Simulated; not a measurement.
# The cost of calculations on C4H6F2Si

C4H6F2Si has 13 atoms, and is taken here with a charge of +1 and with spin multiplicity 2. A run at the CCSD(T)/def2-SVP level (132 basis functions) finished in 3.2 min, on 4 threads of an Intel Xeon at 2.5 GHz, building on an earlier run.

Neighbour distances: Si–F 1.62 Å, Si–C 1.85 Å, C–C 1.34 Å, C–H 1.10 Å. Single points, run with an electronic-structure code. Settings: unrestricted; no search from other starts. Hardware for each run: 4 threads of an Intel Xeon at 2.5 GHz.
- PBE-D4 (def2-TZVP, 259 functions; started from an earlier run): 12 s; energy −644.56960 hartree
- PBE0-D4 (def2-TZVP, 259 functions): 26 s; energy −644.60395 hartree
- r²SCANh-D4 (def2-TZVP, 259 functions; started from an earlier run): 32 s; energy −644.88893 hartree
- CCSD(T) (def2-SVP, 132 functions; 11 frozen orbitals; started from an earlier run): 3.2 min; energy −643.18936 hartree, correlation energy −1.02124 hartree

No ratio to PBE-D4/def2-TZVP is drawn for PBE0-D4/def2-TZVP, r²SCANh-D4/def2-TZVP or CCSD(T)/def2-SVP, because of different settings or a start from an earlier run.

The CCSD(T)/def2-SVP run was launched with `dft run in.yaml --threads 4 --pin off --events-out ev --progress --plain --max-ram 4787MiB`.

Times are wall-clock times, each measured once on a host shared with other jobs, which makes it rough. The times of the program are those of a development build of December 2026. The results hold for the settings shown, and need not be converged.
